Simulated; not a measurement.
Timings for Si2H2OClF: HF and r²SCAN

Si2H2OClF (SMILES O=[Si](Cl)[SiH2]F) has 7 atoms, and is taken here as neutral and with spin multiplicity 1. A run at the r²SCAN-D4/def2-SVP level (92 basis functions) took 1.2 s, on 1 thread of an Intel Xeon 6975P-C (Granite Rapids). Every run below took under ten seconds.

Neighbour distances include: Si–Cl 2.02 Å, Si–Si 2.29 Å, Si–F 1.61 Å, Si–O 1.51 Å. Single points, computed with an electronic-structure code. Each one ran with 1 thread of an Intel Xeon 6975P-C (Granite Rapids).

Method     Basis                    Energy (hartree)  HOMO–LUMO gap (eV)  Wall time  Notes
r²SCAN-D4  def2-SVP (92 functions)  −1214.92314       3.92                1.2 s      no search from other starts
HF         STO-3G (39 functions)    −1198.84534       –                   0.20 s

No cost ratio is given, since the runs differ in settings.

The r²SCAN-D4/def2-SVP run was launched with:
    dft run input.yaml --threads 1 --pin off --max-ram 2610MiB --events-out events.jsonl --progress --plain --runs-dir runs

Each time is the wall time of a single run on a host shared with other jobs, which makes it rough. The times of the program are those of a development build of December 2026. Unless noted, its times include a search for a lower state from other starts. The results hold for the settings shown, and need not be converged.
